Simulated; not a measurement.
# What PBE and CCSD(T) cost for Pt4

Pt4 has 4 atoms, and is taken here as neutral and with spin multiplicity 1. A run at the CCSD(T)/def2-SVP level (128 basis functions) finished in 37 s, on 4 threads of an Arm Neoverse V2, building on an earlier run. Every run below took under a minute.

Neighbour distances: Pt–Pt 2.47 to 3.38 Å. Single points, run with an electronic-structure code. Settings: no search from other starts; core potential; started from an earlier run. Each one ran with 4 threads of an Arm Neoverse V2.

| Method | Basis | Energy (hartree) | Correlation energy (hartree) | HOMO–LUMO gap (eV) | Wall time | Notes |
| --- | --- | --- | --- | --- | --- | --- |
| LDA | def2-TZVP (160 functions) | −476.74033 | – | 0.20 | 1.4 s |  |
| PBE-D4 | def2-TZVP (160 functions) | −477.59354 | – | 0.30 | 2.0 s |  |
| r²SCAN-D4 | def2-TZVP (160 functions) | −477.59496 | – | 0.62 | 6.0 s | also forces |
| HF | def2-TZVP (160 functions) | −473.59190 | – | 8.09 | 4.9 s |  |
| CAM-B3LYP-D4 | def2-TZVP (160 functions) | −477.13923 | – | 4.72 | 4.1 s |  |
| LC-ωPBE | def2-TZVP (160 functions) | −477.35988 | – | 7.03 | 5.5 s |  |
| PBE0-D4 | def2-TZVP (160 functions) | −477.33873 | – | 2.55 | 3.4 s |  |
| MP2 | def2-TZVP (160 functions) | −475.47057 | −1.87867 | – | 3.6 s | no frozen orbitals |
| RPA@PBE | def2-TZVP (160 functions) | −475.81581 | −2.33087 | – | 21 s | no frozen orbitals |
| CCSD(T) | def2-SVP (128 functions) | −475.00870 | −1.45218 | – | 37 s | no frozen orbitals |

No ratio to PBE-D4/def2-TZVP is drawn for the higher levels, because of different settings or a start from an earlier run.

The CCSD(T)/def2-SVP run was launched with `dft run in.yaml --threads 4 --pin off --events-out ev --progress --plain --max-ram 3916MiB`.

Times are wall-clock times, each measured once on a host shared with other jobs, which makes it rough. The program was a development build of December 2026, and later builds may differ in speed. Results belong to these settings; their convergence is not shown here.
